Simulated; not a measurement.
How long does HSE06 take for Al16C2N14?

The system is a supercell of composition Al16C2N14 with a charge of −1 per cell. A run at the HSE06 level (32 atoms, 1×1×1 shifted k mesh) finished in 26 s, on one NVIDIA H100 GPU and 4 threads of an AMD EPYC 7R13 (Zen 3).

Cell: 32 atoms, edges of 6.228, 6.228 and 9.967 Å, angles of 90°, 90° and 120°, 10.46 Å³ per atom. Single points with forces, populations and analysis of states, run with an electronic-structure code. Settings: a 1×1×1 shifted k mesh; spin-polarised; symmetry off.

Method  Basis        Gap (eV)  Largest force (eV/Å)  Net moment (μB)  Wall time  Hardware
r²SCAN  PAW, 500 eV  1.24      0.047                 1.00             22 s       4 threads, AMD EPYC 7R13 (Zen 3)
HSE06   PAW, 420 eV  1.99      0.109                 1.00             26 s       1 × NVIDIA H100 + 4 threads, AMD EPYC 7R13 (Zen 3)

No ratio is drawn from the two times, since the runs differ in hardware and settings. At one k point in this cell, the results of HSE06 may be off.

The HSE06 run was launched with:
    dft run in.yaml --threads 4 --pin off --max-ram 61750MiB --runs-dir r --events-out ev --progress --plain --backend cuda --devices 0, --max-vram 37GiB

Times are wall-clock times, each measured once on a shared host, where other jobs can slow it. Other jobs may have used the GPU too. The times of the program are those of a development build of December 2026. With spin, its times can include a search for a lower state. Gaps lie between the cell's highest filled and lowest empty level on the k mesh. The 1×1×1 mesh is coarse, and a denser one would cost more. The results hold for the settings shown, and need not be converged.
